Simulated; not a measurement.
# What PBE and PBE0 cost for Ge4F8

Ge4F8 has 12 atoms, and is taken here with a charge of −1 and with spin multiplicity 2. A run at the PBE0-D4/def2-SVP level (240 basis functions) took 15 s, on 4 threads of an Intel Xeon 6975P-C (Granite Rapids). Every run below took under a minute.

Neighbour distances: Ge–Ge 2.57 to 2.64 Å, Ge–F 1.75 to 2.02 Å. Single points, computed with an electronic-structure code. Settings: def2-SVP (240 functions); unrestricted; no search from other starts. Each run used 4 threads of an Intel Xeon 6975P-C (Granite Rapids).

| Method | Energy (hartree) | Wall time | Notes |
| --- | --- | --- | --- |
| PBE-D4 | −9103.52556 | 6.5 s | started from an earlier run |
| B97M-V | −9103.62228 | 25 s |  |
| r²SCAN-D4 | −9105.14867 | 12 s | started from an earlier run |
| PBE0-D4 | −9103.69598 | 15 s |  |

On like hardware and at like settings, PBE0-D4 took about 0.61 times as long as B97M-V. A ratio under one can come from fewer iterations or a quieter host. The highest filled level lies above zero in at least one run, where the extra charge is then held only by the finite basis.

The PBE0-D4 run was launched with `dft run in.yaml --threads 4 --pin off --events-out ev --progress --plain --max-ram 6963MiB`.

Times are wall-clock times, each measured once on a host shared with other jobs, which makes it rough. The times of the program are those of a development build of December 2026. The results hold for the settings shown, and need not be converged.
